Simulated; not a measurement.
# What BLYP and CCSD(T) cost for C3H5B

C3H5B has 9 atoms, and is taken here as neutral and with spin multiplicity 1. A run at the CCSD(T)/def2-TZVPP level (194 basis functions) took 30 s, on 2 threads of an Intel Xeon Platinum 8581C (Emerald Rapids).

Neighbour distances: C–C 1.28 to 1.64 Å, B–C 1.48 to 1.93 Å, C–H 1.07 to 1.09 Å, B–H 1.20 Å. Single points, computed with an electronic-structure code. Hardware for each run: 2 threads of an Intel Xeon Platinum 8581C (Emerald Rapids).

| Method | Basis | Energy (hartree) | Correlation energy (hartree) | HOMO–LUMO gap (eV) | Dipole (D) | Wall time | Notes |
| --- | --- | --- | --- | --- | --- | --- | --- |
| BLYP-D4 | def2-TZVPP (194 functions) | −142.05936 | – | 5.56 | – | 1.3 s |  |
| revPBE-D4 | def2-TZVPP (194 functions) | −142.10121 | – | 5.59 | – | 1.1 s |  |
| B97M-V | def2-TZVPP (194 functions) | −142.13630 | – | 6.06 | – | 3.8 s |  |
| r²SCAN-D4 | def2-TZVPP (194 functions) | −142.02857 | – | 6.00 | 2.20 | 2.2 s | also forces |
| HSE06-D4 | def2-TZVPP (194 functions) | −141.93046 | – | 6.98 | – | 1.8 s |  |
| PBE0-D4 | def2-TZVPP (194 functions) | −141.93990 | – | 7.77 | – | 1.6 s |  |
| ωB97X-V | def2-TZVPP (194 functions) | −142.07654 | – | 12.38 | – | 4.0 s |  |
| PBE-QIDH | def2-TZVPP (194 functions) | −141.90945 | – | – | – | 3.0 s | 4 frozen orbitals |
| MP2 | def2-QZVPP (378 functions) | −141.76786 | −0.62948 | – | – | 13 s | 4 frozen orbitals |
| RPA@PBE | def2-TZVPP (194 functions) | −142.08305 | −0.98595 | – | – | 2.8 s | 4 frozen orbitals |
| CCSD(T) | def2-TZVPP (194 functions) | −141.78331 | −0.65137 | – | – | 30 s | 4 frozen orbitals |

At the same numerical settings on the same kind of machine, PBE-QIDH/def2-TZVPP took about 2.3 times as long as BLYP-D4/def2-TZVPP, RPA@PBE/def2-TZVPP about 2.1 times and CCSD(T)/def2-TZVPP about 23 times. No ratio to BLYP-D4/def2-TZVPP is drawn for r²SCAN-D4/def2-TZVPP or MP2/def2-QZVPP, since the runs differ in settings.

The CCSD(T)/def2-TZVPP run was launched with `dft run in.yaml --threads 2 --pin off --events-out ev --progress --plain --max-ram 4352MiB`.

Each time is the wall time of a single run on a shared host, where other jobs can slow it. The times of the program are those of a development build of December 2026. Unless noted, its times include a search for a lower state from other starts. The results hold for the settings shown, and need not be converged.
